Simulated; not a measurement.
# Timings for Ag6B: PBE, MP2 and more

Ag6B has 7 atoms, and is taken here as neutral and with spin multiplicity 2. A run at the MP2/def2-TZVP level (271 basis functions) needed 21 s, on 4 threads of an Intel Xeon 6975P-C (Granite Rapids), building on an earlier run. Every run below took under a minute.

Neighbour distances: Ag–Ag 2.76 to 3.60 Å, Ag–B 2.09 to 2.18 Å. Single points, computed with an electronic-structure code. Settings: def2-TZVP (271 functions); unrestricted; no search from other starts; core potential; started from an earlier run. Hardware for each run: 4 threads of an Intel Xeon 6975P-C (Granite Rapids).
- PBE-D4 (also forces): 7.0 s; energy −906.99028 hartree, dipole 0.67 D
- r²SCAN-D4: 17 s; energy −907.20813 hartree
- HF: 15 s; energy −901.34724 hartree
- PBE0-D4: 16 s; energy −906.84382 hartree
- r²SCANh-D4: 24 s; energy −907.09769 hartree
- MP2 (1 frozen orbital): 21 s; energy −904.51987 hartree, correlation energy −3.17263 hartree

No ratio to PBE-D4 is drawn for the higher levels, since the runs differ in settings.

The MP2 run was launched with `dft run in.yaml --threads 4 --pin off --events-out ev --progress --plain --max-ram 8704MiB`.

Each time is the wall time of a single run on a host shared with other jobs, which makes it rough. The times of the program are those of a development build of December 2026. Results belong to these settings; their convergence is not shown here.
